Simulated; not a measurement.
# How long does r²SCAN take for Ti10O13?

The system is a periodic cell of composition Ti10O13. A relaxation of cell and atoms at the r²SCAN level (23 atoms, 10×10×4 k mesh) finished in 11 min, on 4 threads of an Intel Xeon Platinum 8488C (Sapphire Rapids).

Starting cell: 23 atoms, space group C2/m, edges of 5.076, 5.076 and 12.073 Å, angles of 93.9°, 93.9° and 48°, 10.03 Å³ per atom. Relaxations of cell and atoms, computed with an electronic-structure code. Settings: a 10×10×4 k mesh; no spin polarisation.
- PBE (plane waves to 420 eV with PAW): 30 min on 4 threads of an Intel Xeon at 2.5 GHz (Skylake/Cascade Lake); relaxed volume 10.14 Å³/atom, no gap
- PBEsol (plane waves to 420 eV with PAW): 14 min on 4 threads of an Intel Xeon at 2.7 GHz; relaxed volume 9.76 Å³/atom, no gap
- r²SCAN (plane waves to 500 eV with PAW; also fields on a grid): 11 min on 4 threads of an Intel Xeon Platinum 8488C (Sapphire Rapids); relaxed volume 9.96 Å³/atom, no gap

No ratio to PBE is drawn for r²SCAN, since the runs differ in hardware and settings.

The r²SCAN run was launched with `dft run input.yaml --threads 4 --pin off --max-ram 10240MiB --backend cpu --events-out ev --progress --plain --runs-dir out`.

Times are wall-clock times, each measured once on a host shared with other jobs, which makes it rough. The times of the program are those of a development build of December 2026. Results belong to these settings; their convergence is not shown here.
